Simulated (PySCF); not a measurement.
# CH4BF3NP: results and run times by method

CH4BF3NP has 11 atoms, and is taken here as neutral and with spin multiplicity 1. An NMR calculation at the PBE0/pcSseg-1 level (146 basis functions) took 35 s in PySCF, on 1 thread of an Arm Neoverse N1. Every run below took under a minute.

Neighbour distances include: P–F 2.04 Å, B–F 1.36 to 1.58 Å, C–N 1.15 Å, B–C 1.54 Å. NMR calculations, computed with PySCF 2.14.0 (with in-house routines). Settings: density fitting. Hardware for each run: 1 thread of an Arm Neoverse N1.
- CAM-B3LYP (cc-pVDZ, 122 functions; continuum solvent, dimethylsulfoxide): 56 s; mean C shielding 78.7 ppm, mean H shielding 26.60 ppm, HOMO–LUMO gap 12.57 eV
- PBE0 (pcSseg-1, 146 functions; also field gradients): 35 s; mean C shielding 59.4 ppm, mean H shielding 26.23 ppm, HOMO–LUMO gap 8.80 eV

No cost ratio is given, since the runs differ in settings.

Each time is the wall time of a single run on a shared host, where other jobs can slow it. Results belong to these settings; their convergence is not shown here.
